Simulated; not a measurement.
# Timings for C2HSi: PBE, MRCISD+Q and more

C2HSi has 4 atoms, and is taken here with a charge of +1 and with spin multiplicity 1. A run at the MRCISD+Q(8,8)/cc-pVDZ level (51 basis functions) finished in 11 s, on 1 thread of an Arm Neoverse V1. Every run below took under five minutes.

Neighbour distances: Si–C 1.66 to 1.81 Å, C–H 1.08 Å. Single points, run with an electronic-structure code.

| Method | Basis | Energy (hartree) | Correlation energy (hartree) | Wall time | Hardware | Notes |
| --- | --- | --- | --- | --- | --- | --- |
| PBE | cc-pVTZ (108 functions) | −365.44343 | – | 12 s | 1 thread, AMD EPYC 7R13 (Zen 3) | unrestricted |
| r²SCAN | cc-pVTZ (108 functions) | −365.61855 | – | 32 s | 1 thread, AMD EPYC 7R13 (Zen 3) | unrestricted |
| HF | cc-pVTZ (108 functions) | −364.72512 | – | 20 s | 1 thread, AMD EPYC 7R13 (Zen 3) | unrestricted |
| HSE06 | cc-pVTZ (108 functions) | −365.45340 | – | 23 s | 1 thread, AMD EPYC 7R13 (Zen 3) | unrestricted |
| PBE0 | cc-pVTZ (108 functions) | −365.46350 | – | 19 s | 1 thread, AMD EPYC 7R13 (Zen 3) | unrestricted |
| ωB97M-V | cc-pVTZ (108 functions) | −365.63214 | – | 60 s | 1 thread, AMD EPYC 7R13 (Zen 3) | unrestricted |
| B2PLYP | cc-pVTZ (108 functions) | −365.48990 | – | 23 s | 1 thread, AMD EPYC 7R13 (Zen 3) | 7 frozen orbitals; unrestricted |
| MP2 | cc-pVDZ (51 functions) | −364.87245 | −0.29338 | 1.9 s | 1 thread, Arm Neoverse V1 | 7 frozen orbitals |
| RPA@PBE | cc-pVTZ (108 functions) | −365.26192 | −0.62800 | 17 s | 1 thread, AMD EPYC 7R13 (Zen 3) | 7 frozen orbitals; unrestricted |
| MRCISD+Q(8,8) | cc-pVDZ (51 functions) | −364.99261 | – | 11 s | 1 thread, Arm Neoverse V1 | frozen core |

At the same numerical settings on the same kind of machine, MRCISD+Q(8,8)/cc-pVDZ took about 5.7 times as long as MP2/cc-pVDZ. No ratio to MP2/cc-pVDZ is drawn for RPA@PBE/cc-pVTZ, since the runs differ in hardware and settings. ⟨S²⟩ of the unrestricted determinant reaches 2.26, against 0.00 for a pure spin state.

The MRCISD+Q(8,8)/cc-pVDZ run was launched with `dft run in.yaml --threads 1 --pin off --events-out ev --progress --plain --max-ram 2393MiB`.

Times are wall-clock times, each measured once on a shared host, where other jobs can slow it. The program was a development build of December 2026, and later builds may differ in speed. Unless noted, its times include a search for a lower state from other starts. Results belong to these settings; their convergence is not shown here.
